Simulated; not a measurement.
# Si3S4: results and run times by method

Si3S4 has 7 atoms, and is taken here with a charge of −1 and with spin multiplicity 2. A run at the RPA@PBE/def2-TZVPD level (313 basis functions) finished in 9.5 s, on 4 threads of an Intel Xeon 6975P-C (Granite Rapids), building on an earlier run.

Neighbour distances: Si–S 1.99 to 2.33 Å, Si–Si 2.49 Å. Single points, computed with an electronic-structure code. Settings: def2-TZVPD (313 functions); unrestricted; no search from other starts; started from an earlier run. Each one ran with 4 threads of an Intel Xeon 6975P-C (Granite Rapids).

| Method | Energy (hartree) | Correlation energy (hartree) | Wall time | Notes |
| --- | --- | --- | --- | --- |
| LDA | −2452.68687 | – | 2.9 s |  |
| PBE-D4 | −2460.49037 | – | 5.5 s | also forces |
| r²SCAN-D4 | −2461.39766 | – | 9.5 s |  |
| HF | −2457.20231 | – | 9.5 s |  |
| B3LYP-D4 | −2461.71391 | – | 9.5 s |  |
| PBE0-D4 | −2460.67569 | – | 11 s |  |
| MP2 | −2458.19122 | −0.98890 | 12 s | 35 frozen orbitals |
| RPA@PBE | −2458.76158 | −1.66757 | 9.5 s | 35 frozen orbitals |

No ratio to PBE-D4 is drawn for the higher levels, since the runs differ in settings.

The RPA@PBE run was launched with `dft run in.yaml --threads 4 --pin off --events-out ev --progress --plain --max-ram 4787MiB`.

Each time is the wall time of a single run on a shared host, where other jobs can slow it. The times of the program are those of a development build of December 2026. Results belong to these settings; their convergence is not shown here.
